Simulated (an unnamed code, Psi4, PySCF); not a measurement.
# S2O at 23 levels of theory: results, times and hardware

S2O (SMILES O=S=S) has 3 atoms, and is taken here as neutral and with spin multiplicity 1. A run at the CCSD(T)/def2-QZVPP level (197 basis functions) needed 12 s in the unnamed code, on 4 threads of an Intel Xeon Platinum 8488C (Sapphire Rapids).

Neighbour distances: S–S 1.88 Å, S–O 1.45 Å. Single points, computed with the unnamed code.

| Method | Basis | Energy (hartree) | Correlation energy (hartree) | HOMO–LUMO gap (eV) | Dipole (D) | Wall time | Hardware | Notes |
| --- | --- | --- | --- | --- | --- | --- | --- | --- |
| LDA | def2-TZVPP (115 functions) | −868.40160 | – | 2.18 | – | 0.55 s | 4 threads, Intel Xeon Platinum 8488C (Sapphire Rapids) |  |
| BLYP-D4 | def2-TZVPP (115 functions) | −871.66039 | – | 2.19 | – | 0.40 s | 4 threads, Intel Xeon Platinum 8488C (Sapphire Rapids) |  |
| B97M-V | def2-TZVPP (115 functions) | −871.41963 | – | 2.52 | – | 1.2 s | 4 threads, Intel Xeon Platinum 8488C (Sapphire Rapids) |  |
| r²SCAN-D4 | def2-TZVPP (115 functions) | −871.56372 | – | 2.43 | 1.37 | 1.0 s | 4 threads, Intel Xeon Platinum 8488C (Sapphire Rapids) | also forces |
| HF | def2-TZVP (105 functions) | −869.93216 | – | 10.42 | – | 2.0 s | 1 thread, Arm Neoverse V2 |  |
| HSE06-D4 | def2-TZVPP (115 functions) | −871.27469 | – | 3.43 | – | 0.90 s | 4 threads, Intel Xeon Platinum 8488C (Sapphire Rapids) |  |
| PBE0-D4 | def2-TZVPP (115 functions) | −871.29187 | – | 4.21 | – | 0.60 s | 4 threads, Intel Xeon Platinum 8488C (Sapphire Rapids) |  |
| ωB97X-V | def2-TZVPP (115 functions) | −871.48717 | – | 8.68 | – | 2.8 s | 4 threads, Intel Xeon Platinum 8488C (Sapphire Rapids) |  |
| B2PLYP | def2-TZVPP (115 functions) | −871.35251 | – | – | – | 6.5 s | 4 threads, Intel Xeon Platinum 8488C (Sapphire Rapids) | 11 frozen orbitals |
| MP2 | def2-TZVP (105 functions) | −870.74347 | −0.81131 | – | – | 1.5 s | 1 thread, Arm Neoverse V1 | no frozen orbitals |
| RPA@PBE | def2-TZVPP (115 functions) | −870.80944 | −0.92536 | – | – | 0.75 s | 4 threads, Intel Xeon Platinum 8488C (Sapphire Rapids) | 11 frozen orbitals |
| CCSD(T) | def2-TZVPP (115 functions) | −870.57192 | −0.63963 | – | – | 3.8 s | 4 threads, Intel Xeon Platinum 8488C (Sapphire Rapids) | 11 frozen orbitals |
| CCSD(T) | def2-QZVPP (197 functions) | −870.64931 | −0.68857 | – | – | 12 s | 4 threads, Intel Xeon Platinum 8488C (Sapphire Rapids) | 11 frozen orbitals |
| full CI | STO-3G (23 functions) | −860.18684 | – | – | – | 0.68 s | 1 thread, Arm Neoverse V1 | 11 frozen orbitals |

With matching settings and hardware, CCSD(T)/def2-TZVPP took about 3.1 times as long as B97M-V/def2-TZVPP. No ratio to B97M-V/def2-TZVPP is drawn for the other higher levels, because of different hardware or settings, a very short run or possibly different loads on the hosts.

The geometry is the same as above. Single points, computed with PySCF 2.14.0. Settings: STO-6G (23 functions). Each run used 1 thread of an Arm Neoverse V1.

| Method | Energy (hartree) | Correlation energy (hartree) | HOMO–LUMO gap (eV) | Dipole (D) | Notes |
| --- | --- | --- | --- | --- | --- |
| PBE | −867.92787 | – | 1.36 | 1.02 |  |
| r²SCAN | −868.31689 | – | 1.56 | 1.09 |  |
| B3LYP | −868.33743 | – | 3.07 | 1.10 |  |
| B2PLYP | −867.92581 | – | – | – | 11 frozen orbitals |
| MP2 | −866.86148 | −0.16174 | – | – | 11 frozen orbitals |
| CISD | −866.85798 | −0.15825 | – | – | 11 frozen orbitals |
| CCSD(T) | −866.88237 | −0.18263 | – | – | 11 frozen orbitals |
| CCSDT | −866.88365 | −0.18392 | – | – | 11 frozen orbitals |

CCSDT lies 1.28 millihartree below CCSD(T).

Neighbour distances at the start: S–S 1.88 Å, S–O 1.45 Å. Geometry optimisations, computed with the unnamed code.

| Method | Basis | Energy (hartree) | Correlation energy (hartree) | Dipole (D) | Wall time | Hardware | Notes |
| --- | --- | --- | --- | --- | --- | --- | --- |
| PBE-D4 | def2-TZVPP (115 functions) | −871.25151 | – | 1.39 | 5.8 s | 2 threads, Arm Neoverse V2 |  |
| r²SCAN-D4 | def2-TZVPP (115 functions) | −871.56397 | – | 1.40 | 9.8 s | 2 threads, Arm Neoverse V2 |  |
| B3LYP-D4 | def2-TZVPP (115 functions) | −871.68242 | – | 1.55 | 5.9 s | 2 threads, Arm Neoverse V2 |  |
| B2PLYP | def2-TZVPP (115 functions) | −871.35298 | – | – | 23 s | 2 threads, Arm Neoverse V2 | 11 frozen orbitals |
| MP2 | def2-TZVPP (115 functions) | −870.52781 | −0.59870 | – | 11 s | 2 threads, Arm Neoverse V2 | 11 frozen orbitals |
| CCSD(T) | cc-pV(T+d)Z | −870.58448 | −0.64365 | – | 2.1 min | 4 threads, Intel Xeon at 2.5 GHz (Skylake/Cascade Lake) | 11 frozen orbitals |

No ratio to PBE-D4/def2-TZVPP is drawn for the higher levels, because of different hardware or settings or possibly different numbers of steps.

Neighbour distances: S–S 1.88 Å, S–O 1.45 Å. Single points, run with Psi4 1.11. Settings: def2-TZVP (105 functions).

| Method | Energy (hartree) | Correlation energy (hartree) | HOMO–LUMO gap (eV) | Dipole (D) | Hardware | Notes |
| --- | --- | --- | --- | --- | --- | --- |
| PBE | −871.24746 | – | 2.20 | 1.34 | 1 thread, Intel Xeon at 2.5 GHz (Skylake/Cascade Lake) |  |
| r²SCAN | −871.56303 | – | 2.43 | 1.38 | 1 thread, Intel Xeon Platinum 8259CL (Cascade Lake) | also forces |
| HF | −869.93216 | – | 10.42 | 1.88 | 1 thread, Intel Xeon Platinum 8259CL (Cascade Lake) |  |
| PBE0 | −871.28953 | – | 4.20 | 1.49 | 1 thread, Intel Xeon Platinum 8259CL (Cascade Lake) | also forces |
| B2PLYP | −871.35087 | – | – | – | 1 thread, AMD EPYC 7R43 (Zen 3) | 11 frozen orbitals; density fitting for correlation |
| MP2 | −870.52159 | −0.58943 | – | – | 1 thread, Intel Xeon Platinum 8259CL (Cascade Lake) | 11 frozen orbitals |
| MP3 | −870.52599 | −0.59382 | – | – | 1 thread, Intel Xeon Platinum 8259CL (Cascade Lake) | 11 frozen orbitals |
| CCSD | −870.53081 | −0.59865 | – | – | 1 thread, Intel Xeon Platinum 8259CL (Cascade Lake) | 11 frozen orbitals |

MP2 gives 98 % of the correlation energy of CCSD.

The CCSD(T)/def2-QZVPP run was launched with `dft run in.yaml --threads 4 --pin off --events-out ev --progress --plain --max-ram 10444MiB`.

Each time is the wall time of a single run on a shared host, where other jobs can slow it. The unnamed code was a development build of December 2026, and later builds may differ in speed. Unless noted, its times include a search for a lower state from other starts. Results belong to these settings; their convergence is not shown here.
